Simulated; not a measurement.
# The cost of calculations on K2NaRhF6

The system is a crystal of composition K2NaRhF6. A run at the PBE0 level (10 atoms, 4×4×4 k mesh) finished in 20 s, on 4 threads of an AMD EPYC 9R45 (Zen 5). Every run below took under five minutes.

Starting cell: 10 atoms, space group Fm-3m, edges of 5.913 Å, angles of 60°, 14.62 Å³ per atom. Relaxations of cell and atoms, run with an electronic-structure code. Settings: a 6×6×6 k mesh; no spin polarisation.

| Method | Basis | Relaxed volume (Å³/atom) | Gap (eV) | Wall time | Hardware |
| --- | --- | --- | --- | --- | --- |
| PBE | PAW, 420 eV | 15.40 | 1.93 | 2.7 min | 1 thread, AMD EPYC (Zen 3) |
| r²SCAN | PAW (an earlier set), 500 eV | 14.47 | 2.65 | 6.6 s | 4 threads, AMD EPYC 9R45 (Zen 5) |

No ratio is drawn from the two times, since the runs differ in hardware and settings.

Another cell: 10 atoms, space group Fm-3m, edges of 5.893 Å, angles of 60°, 14.47 Å³ per atom. Single point with forces, stress, DOS, Bader charges, populations and fields on a grid, computed with an electronic-structure code. Settings: plane waves to 420 eV with PAW (an earlier set); a 4×4×4 k mesh; no spin polarisation. PBE0 took 20 s on 4 threads of an AMD EPYC 9R45 (Zen 5). Result: gap 5.34 eV, pressure 0.5 GPa, largest force 0.272 eV/Å.

The PBE0 run was launched with `dft run input.yaml --threads 4 --pin off --max-ram 10240MiB --backend cpu --events-out ev --progress --plain --runs-dir out`.

Times are wall-clock times, each measured once on a shared host, where other jobs can slow it. The times of the program are those of a development build of December 2026. Gaps are read on the k mesh, which can miss the band edges. Results belong to these settings; their convergence is not shown here.
